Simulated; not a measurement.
# Timings for Ga8BiAs7: PBEsol and r²SCAN

The system is a periodic cell of composition Ga8BiAs7. A run at the r²SCAN level (64 atoms, 1×1×1 shifted k mesh) needed 5.2 s, on one NVIDIA GB200 GPU and 8 threads of an Arm Neoverse V2.

Cell: 64 atoms, space group P1, edges of 11.481 Å, angles of 90°, 23.64 Å³ per atom. Single point with forces, populations and analysis of states, run with an electronic-structure code. Settings: plane waves to 500 eV with PAW; a 1×1×1 shifted k mesh; no spin polarisation; symmetry off. r²SCAN took 5.2 s on one NVIDIA GB200 GPU and 8 threads of an Arm Neoverse V2. Result: gap 1.34 eV, largest force 0.030 eV/Å.

Starting cell: 64 atoms, space group P1, edges of 11.483 Å, angles of 90°, 23.66 Å³ per atom. Relaxation of the atoms and part of the cell, computed with an electronic-structure code. Further output: populations. Settings: plane waves to 420 eV with PAW; a 1×1×1 shifted k mesh; no spin polarisation; symmetry off. PBEsol took 6.1 s on one NVIDIA GB200 GPU and 8 threads of an Arm Neoverse V2. Result: relaxed volume 23.64 Å³/atom, gap 0.91 eV.

The r²SCAN run was launched with `dft run in.yaml --threads 8 --pin off --max-ram 118750MiB --runs-dir r --events-out ev --progress --plain --backend cuda --devices 0, --max-vram 170GiB`.

Each time is the wall time of a single run on a host shared with other jobs, which makes it rough. Other jobs may have used the GPU too. The program was a development build of December 2026, and later builds may differ in speed. Gaps are read on the k mesh, which can miss the band edges. Results belong to these settings; their convergence is not shown here.
